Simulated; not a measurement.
# How long does CCSD(T) take for C6Ir?

C6Ir has 7 atoms, and is taken here with a charge of −1 and with spin multiplicity 1. A run at the CCSD(T)/def2-SVPD level (155 basis functions) took 69 s, on 4 threads of an Arm Neoverse V1, building on an earlier run.

Neighbour distances: Ir–C 1.88 to 2.37 Å, C–C 1.27 to 1.58 Å. Single points, computed with an electronic-structure code. Settings: no search from other starts; core potential; started from an earlier run. Each one ran with 4 threads of an Arm Neoverse V1.

| Method | Basis | Energy (hartree) | Correlation energy (hartree) | HOMO–LUMO gap (eV) | Wall time | Notes |
| --- | --- | --- | --- | --- | --- | --- |
| PBE-D4 | def2-TZVPD (265 functions) | −332.59677 | – | 0.42 | 4.4 s | also forces |
| revPBE-D4 | def2-TZVPD (265 functions) | −332.88718 | – | 0.44 | 3.8 s |  |
| r²SCAN-D4 | def2-TZVPD (265 functions) | −332.72406 | – | 0.63 | 7.0 s |  |
| PBE0-D4 | def2-TZVPD (265 functions) | −332.50755 | – | 2.26 | 5.5 s |  |
| r²SCANh-D4 | def2-TZVPD (265 functions) | −332.67260 | – | 1.34 | 8.0 s |  |
| ωB97X-V | def2-TZVPD (265 functions) | −332.65419 | – | 6.39 | 35 s |  |
| MP2 | def2-TZVPD (265 functions) | −331.80667 | −1.40907 | – | 8.0 s | 6 frozen orbitals |
| CCSD(T) | def2-SVPD (155 functions) | −331.39332 | −1.26124 | – | 69 s | 6 frozen orbitals |

No ratio to PBE-D4/def2-TZVPD is drawn for the higher levels, since the runs differ in settings. The T1 diagnostic reaches 0.049, so coupled cluster is less dependable here than usual.

The CCSD(T)/def2-SVPD run was launched with `dft run in.yaml --threads 4 --pin off --events-out ev --progress --plain --max-ram 4787MiB`.

Each time is the wall time of a single run on a host shared with other jobs, which makes it rough. The program was a development build of December 2026, and later builds may differ in speed. Results belong to these settings; their convergence is not shown here.
